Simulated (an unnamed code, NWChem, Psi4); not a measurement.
# The cost of calculations on SiH2IF

SiH2IF (SMILES F[SiH2]I) has 5 atoms, and is taken here as neutral and with spin multiplicity 1. A run at the MP2/def2-SVP level (68 basis functions) took 28 s in NWChem, on 1 thread of an Intel Xeon Platinum 8375C (Ice Lake).

Neighbour distances: Si–I 2.42 Å, Si–F 1.59 Å, Si–H 1.48 Å. Single points, run with NWChem 7.3.0. Hardware for each run: 1 thread of an Intel Xeon Platinum 8375C (Ice Lake).

| Method | Basis | Energy (hartree) | Correlation energy (hartree) | HOMO–LUMO gap (eV) | Dipole (D) | Wall time | Notes |
| --- | --- | --- | --- | --- | --- | --- | --- |
| SVWN5 | def2-SVP (68 functions) | −685.93402 | – | – | 1.23 | 28 s | core potential; also forces |
| HF | def2-SVP (68 functions) | −686.10786 | – | 13.65 | 1.63 | 14 s | core potential; also forces |
| PBE0 | def2-SVP (68 functions) | −687.94624 | – | – | 1.33 | 23 s | core potential; also forces |
| MP2 | def2-SVP (68 functions) | −686.50835 | −0.40049 | – | – | 28 s | 10 frozen orbitals; core potential; also forces |
| CCSD(T) | 3-21G (57 functions) | −7275.04847 | −0.21821 | – | – | 26 s | 24 frozen orbitals |

No ratio to SVWN5/def2-SVP is drawn for PBE0/def2-SVP, MP2/def2-SVP or CCSD(T)/3-21G, because of different settings or possibly different loads on the hosts.

The geometry is the same as above. Single points, computed with the unnamed code. Each one ran with 1 thread of an AMD EPYC 7R43 (Zen 3).

| Method | Basis | Energy (hartree) | Correlation energy (hartree) | HOMO–LUMO gap (eV) | Dipole (D) | Notes |
| --- | --- | --- | --- | --- | --- | --- |
| SVWN5 | def2-SVP (68 functions) | −685.93402 | – | 5.39 | 1.23 | core potential; also forces |
| HF | def2-SVP (68 functions) | −686.10786 | – | 13.65 | 1.63 | core potential; also forces |
| PBE0 | def2-SVP (68 functions) | −687.94624 | – | 7.55 | 1.33 | core potential; also forces |
| MP2 | def2-SVP (68 functions) | −686.50835 | −0.40049 | – | – | 10 frozen orbitals; core potential; also forces |
| MRCISD+Q(8,8) | STO-3G (43 functions) | −7235.63585 | – | – | – |  |

The geometry is the same as above. Single points, computed with Psi4 1.11. Settings: core potential.

| Method | Basis | Energy (hartree) | Correlation energy (hartree) | HOMO–LUMO gap (eV) | Dipole (D) | Hardware | Notes |
| --- | --- | --- | --- | --- | --- | --- | --- |
| BP86 | def2-SVPD (98 functions) | −688.32219 | – | 5.29 | 1.18 | 1 thread, Intel Xeon 6975P-C (Granite Rapids) | also forces |
| HF | def2-SVPD (98 functions) | −686.11952 | – | 12.15 | 1.50 | 1 thread, Intel Xeon 6975P-C (Granite Rapids) | also forces |
| PWB6K | def2-TZVPP (151 functions) | −688.72910 | – | 8.91 | 1.27 | 1 thread, Intel Xeon at 2.8 GHz (Skylake/Cascade Lake) |  |
| MP2 | def2-SVP (68 functions) | −686.50835 | −0.40049 | – | – | 1 thread, Intel Xeon 6975P-C (Granite Rapids) | 10 frozen orbitals |

No ratio to BP86/def2-SVPD is drawn for PWB6K/def2-TZVPP or MP2/def2-SVP, since the runs differ in hardware or settings.

The MP2/def2-SVP (NWChem) run was launched with `nwchem job.nw > job.out`.

Each time is the wall time of a single run on a host shared with other jobs, which makes it rough. Results belong to these settings; their convergence is not shown here.
